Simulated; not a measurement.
How long does r²SCAN take for Y5Si3?

The system is a crystal of composition Y5Si3. A run at the r²SCAN level (16 atoms, 5×5×5 k mesh) took 1.9 min, on 1 thread of an Arm Neoverse V1. Every run below took under five minutes.

Cell: 16 atoms, space group P6_3/mcm, edges of 8.453, 8.453 and 6.401 Å, angles of 90°, 90° and 120°, 24.75 Å³ per atom. Single points with forces and stress, run with an electronic-structure code. Settings: no spin polarisation. Hardware for each run: 1 thread of an Arm Neoverse V1.

Method  Basis        k mesh  Gap (eV)  Pressure (GPa)  Largest force (eV/Å)  Wall time  Notes
PBE     PAW, 420 eV  3×3×4   none      −0.2            0.033                 19 s
r²SCAN  PAW, 500 eV  5×5×5   none      0.0             0.019                 1.9 min    also populations and field gradients

No cost ratio is given, since the runs differ in settings.

The r²SCAN run was launched with:
    dft run input.yaml --threads 1 --pin off --max-ram 2560MiB --backend cpu --events-out ev --progress --plain --runs-dir out

Times are wall-clock times, each measured once on a host shared with other jobs, which makes it rough. The program was a development build of December 2026, and later builds may differ in speed. The results hold for the settings shown, and need not be converged.
